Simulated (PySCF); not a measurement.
What PBE and TPSS cost for C2N2PrS2

C2N2PrS2 has 7 atoms, and is taken here with a charge of +1 and with spin multiplicity 1. A run at the TPSS level (125 basis functions) finished in 12 s in PySCF, on 2 threads of an Arm Neoverse V1, building on an earlier run.

Neighbour distances: Pr–N 2.16 Å, Pr–C 3.38 Å, C–S 1.56 Å, C–N 1.22 Å. Single points with forces, run with PySCF 2.14.0. Settings: Pr lcecp-1-SVP with ECP48, N def2-SVP, C def2-SVP, S def2-SVP (125 functions); density fitting; 2 f electrons in the core, outside the multiplicity; started from an earlier run. Each one ran with 2 threads of an Arm Neoverse V1.

Method  Energy (hartree)  HOMO–LUMO gap (eV)  Wall time
PBE     −1013.92728       2.40                8.7 s
TPSS    −1014.54884       2.63                12 s

No cost ratio is given, because of a start from an earlier run.

The TPSS run was launched with:
    OMP_NUM_THREADS=2 python run.py

Each time is the wall time of a single run on a shared host, where other jobs can slow it. The results hold for the settings shown, and need not be converged.
